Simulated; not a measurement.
# How long does PBE0 take for C5H6N2O2W?

C5H6N2O2W has 16 atoms, and is taken here with a charge of +1 and with spin multiplicity 2. A run at the PBE0-D4/def2-TZVP level (355 basis functions) needed 2.7 min, on 4 threads of an AMD EPYC 7R43 (Zen 3). Every run below took under five minutes.

Neighbour distances include: W–N 1.84 Å, W–C 2.37 to 2.43 Å, N–O 1.18 Å, C–C 1.42 to 1.43 Å. Single points, run with an electronic-structure code. Settings: def2-TZVP (355 functions); unrestricted; no search from other starts; core potential. Each one ran with 4 threads of an AMD EPYC 7R43 (Zen 3).

| Method | Energy (hartree) | Wall time | Notes |
| --- | --- | --- | --- |
| PBE-D4 | −520.64767 | 21 s | started from an earlier run |
| r²SCAN-D4 | −520.89035 | 86 s | started from an earlier run |
| PBE0-D4 | −520.55552 | 2.7 min |  |

No ratio to PBE-D4 is drawn for r²SCAN-D4 or PBE0-D4, because of different settings or a start from an earlier run.

The PBE0-D4 run was launched with `dft run in.yaml --threads 4 --pin off --events-out ev --progress --plain --max-ram 4787MiB`.

Times are wall-clock times, each measured once on a host shared with other jobs, which makes it rough. The program was a development build of December 2026, and later builds may differ in speed. Results belong to these settings; their convergence is not shown here.
